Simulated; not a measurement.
# What PBE and CCSD(T) cost for CH4AlO

CH4AlO has 7 atoms, and is taken here with a charge of +1 and with spin multiplicity 1. A run at the CCSD(T)/def2-TZVPP level (160 basis functions) needed 17 s, on 2 threads of an Arm Neoverse V2. Every run below took under a minute.

Neighbour distances include: Al–O 1.65 Å, C–O 1.30 Å, Al–H 1.54 Å, C–H 1.11 Å. No bond of normal length joins CH2AlO and H2, which come within 2.03 Å. Single points, run with an electronic-structure code. Settings: def2-TZVPP (160 functions). Hardware for each run: 2 threads of an Arm Neoverse V2.
- PBE-D4: 1.6 s; energy −357.52944 hartree
- r²SCAN-D4: 3.2 s; energy −357.70739 hartree
- B3LYP-D4: 2.0 s; energy −357.83472 hartree
- PBE0-D4: 1.8 s; energy −357.54866 hartree, HOMO–LUMO gap 3.25 eV
- ωB97M-V: 6.5 s; energy −357.73500 hartree
- CCSD(T) (7 frozen orbitals): 17 s; energy −357.14577 hartree, correlation energy −0.49940 hartree

At the same numerical settings on the same kind of machine, r²SCAN-D4 took about 2.1 times as long as PBE-D4, ωB97M-V about 4.2 times and CCSD(T) about 11 times.

The CCSD(T) run was launched with `dft run in.yaml --threads 2 --pin off --events-out ev --progress --plain --max-ram 4352MiB`.

Times are wall-clock times, each measured once on a shared host, where other jobs can slow it. The times of the program are those of a development build of December 2026. Unless noted, its times include a search for a lower state from other starts. Results belong to these settings; their convergence is not shown here.
